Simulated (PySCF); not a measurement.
# The cost of calculations on C6H10O2

C6H10O2 (SMILES C#CCC(OC)OC) has 18 atoms, and is taken here as neutral and with spin multiplicity 1. A run at the PBE0/def2-TZVP level (308 basis functions) needed 32 s in PySCF, on 1 thread of an Arm Neoverse V2. Every run below took under a minute.

Neighbour distances: C–O 1.39 to 1.41 Å, C–C 1.21 to 1.53 Å, C–H 1.07 to 1.11 Å. NMR calculation, run with PySCF 2.14.0 (with in-house routines). Settings: pcSseg-1 (186 functions); density fitting; continuum solvent, chloroform. WP04 took 27 s on 1 thread of an Arm Neoverse V2. Result: mean C shielding 107.9 ppm, mean H shielding 28.43 ppm, HOMO–LUMO gap 7.53 eV.

The geometry is the same as above. Single point, computed with PySCF 2.14.0 (with in-house routines). Settings: def2-TZVP (308 functions); density fitting; continuum solvent, chloroform. PBE0 took 32 s on 1 thread of an Arm Neoverse V2. Result: energy −384.71046 hartree, HOMO–LUMO gap 8.26 eV, dipole 0.78 D.

Each time is the wall time of a single run on a shared host, where other jobs can slow it. The results hold for the settings shown, and need not be converged.
